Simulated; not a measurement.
The cost of calculations on GeSiH4F2

GeSiH4F2 has 8 atoms, and is taken here as neutral and with spin multiplicity 1. A run at the CCSD(T)/def2-TZVPP level (208 basis functions) took 97 s, on 4 threads of an Arm Neoverse V1.

Neighbour distances: Ge–F 1.75 to 1.76 Å, Si–H 1.48 to 1.51 Å. No bond of normal length joins SiH4 and GeF2, which come within 2.34 Å. Single points, run with an electronic-structure code. Hardware for each run: 4 threads of an Arm Neoverse V1.

Method     Basis                       Energy (hartree)  Correlation energy (hartree)  HOMO–LUMO gap (eV)  Wall time  Notes
BLYP-D4    def2-TZVPP (208 functions)  −2568.80864       –                             –                   1.6 s
PBE-D4     def2-TZVPP (208 functions)  −2568.09628       –                             –                   1.5 s
B97M-V     def2-TZVPP (208 functions)  −2568.21299       –                             –                   7.5 s
r²SCAN-D4  def2-TZVPP (208 functions)  −2568.63069       –                             –                   3.0 s
HF         STO-3G (41 functions)       −2535.72390       –                             –                   0.15 s
B3LYP-D4   def2-TZVPP (208 functions)  −2568.83817       –                             –                   3.2 s
PBE0-D4    def2-TZVPP (208 functions)  −2568.17225       –                             6.29                2.3 s
ωB97M-V    def2-TZVPP (208 functions)  −2568.55771       –                             –                   6.5 s
PBE-QIDH   def2-TZVPP (208 functions)  −2567.72894       –                             –                   4.6 s      16 frozen orbitals
MP2        def2-QZVPP (393 functions)  −2566.93462       −1.20170                      –                   21 s       16 frozen orbitals
RPA@PBE    def2-TZVPP (208 functions)  −2566.99457       −1.40229                      –                   3.6 s      16 frozen orbitals
CCSD(T)    def2-TZVPP (208 functions)  −2566.60329       −0.93206                      –                   97 s       16 frozen orbitals

With matching settings and hardware, PBE-QIDH/def2-TZVPP took about 3.1 times as long as PBE-D4/def2-TZVPP, RPA@PBE/def2-TZVPP about 2.4 times and CCSD(T)/def2-TZVPP about 65 times. No ratio to PBE-D4/def2-TZVPP is drawn for MP2/def2-QZVPP, since the runs differ in settings.

The CCSD(T)/def2-TZVPP run was launched with:
    dft run in.yaml --threads 4 --pin off --events-out ev --progress --plain --max-ram 9574MiB

Times are wall-clock times, each measured once on a host shared with other jobs, which makes it rough. The program was a development build of December 2026, and later builds may differ in speed. Unless noted, its times include a search for a lower state from other starts. Results belong to these settings; their convergence is not shown here.
